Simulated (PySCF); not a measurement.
# The cost of calculations on C5H5FN2O

C5H5FN2O (SMILES C=CCc1noc(F)n1) has 14 atoms, and is taken here as neutral and with spin multiplicity 1. An NMR calculation at the PBE0/pcSseg-1 level (178 basis functions) took 13 s in PySCF, on 1 thread of an AMD EPYC 9B45 (Zen 5).

Neighbour distances include: N–O 1.37 Å, C–F 1.30 Å, C–O 1.33 Å, C–N 1.28 to 1.37 Å. NMR calculations, run with PySCF 2.14.0 (with in-house routines). Settings: density fitting. Each one ran with 1 thread of an AMD EPYC 9B45 (Zen 5).

| Method | Basis | Mean C shielding (ppm) | Mean H shielding (ppm) | HOMO–LUMO gap (eV) | Wall time | Notes |
| --- | --- | --- | --- | --- | --- | --- |
| LDA | 6-311G** (192 functions) | 51.6 | 26.56 | 5.02 | 20 s | also field gradients |
| revPBE | 6-31++G** (192 functions) | 74.2 | 26.94 | 5.03 | 28 s |  |
| PBE0 | pcSseg-1 (178 functions) | 54.2 | 26.75 | 7.24 | 13 s | also field gradients |

No ratio to LDA/6-311G** is drawn for PBE0/pcSseg-1, since the runs differ in settings.

Each time is the wall time of a single run on a host shared with other jobs, which makes it rough. Results belong to these settings; their convergence is not shown here.
